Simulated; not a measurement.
# Timings for Si3H2Cl: r²SCAN, CCSD(T) and more

Si3H2Cl (SMILES [SiH][SiH][Si]Cl) has 6 atoms, and is taken here as neutral and with spin multiplicity 2. A run at the CCSD(T)/def2-SVP level (82 basis functions) took 56 s, on 1 thread of an Intel Xeon at 2.5 GHz (Skylake/Cascade Lake). Every run below took under five minutes.

Neighbour distances: Si–Cl 2.11 Å, Si–Si 2.19 to 2.34 Å, Si–H 1.50 Å. Single points, computed with an electronic-structure code. Settings: unrestricted. Each run used 1 thread of an Intel Xeon at 2.5 GHz (Skylake/Cascade Lake).

| Method | Basis | Energy (hartree) | Correlation energy (hartree) | Wall time | Notes |
| --- | --- | --- | --- | --- | --- |
| MP2 | def2-TZVPP (196 functions) | −1327.89345 | −0.46523 | 3.4 min | 20 frozen orbitals |
| CCSD(T) | def2-SVP (82 functions) | −1327.40703 | −0.44167 | 56 s | 20 frozen orbitals |

No ratio is drawn from the two times, since the runs differ in settings. ⟨S²⟩ of the unrestricted determinant reaches 1.78, against 0.75 for a pure spin state. The T1 diagnostic reaches 0.068, so coupled cluster is less dependable here than usual.

Another geometry was used too. Neighbour distances: Si–Cl 2.16 Å, Si–Si 2.25 to 2.27 Å, Si–H 1.51 Å. Single point, run with an electronic-structure code. Settings: def2-SVP (82 functions); unrestricted; no search from other starts. r²SCAN-D4 took 12 s on 1 thread of an Intel Xeon at 2.5 GHz (Skylake/Cascade Lake). Result: energy −1329.25995 hartree.

The CCSD(T)/def2-SVP run was launched with `dft run input.yaml --threads 1 --pin off --max-ram 2610MiB --events-out events.jsonl --progress --plain --runs-dir runs`.

Times are wall-clock times, each measured once on a shared host, where other jobs can slow it. The times of the program are those of a development build of December 2026. Unless noted, its times include a search for a lower state from other starts. The results hold for the settings shown, and need not be converged.
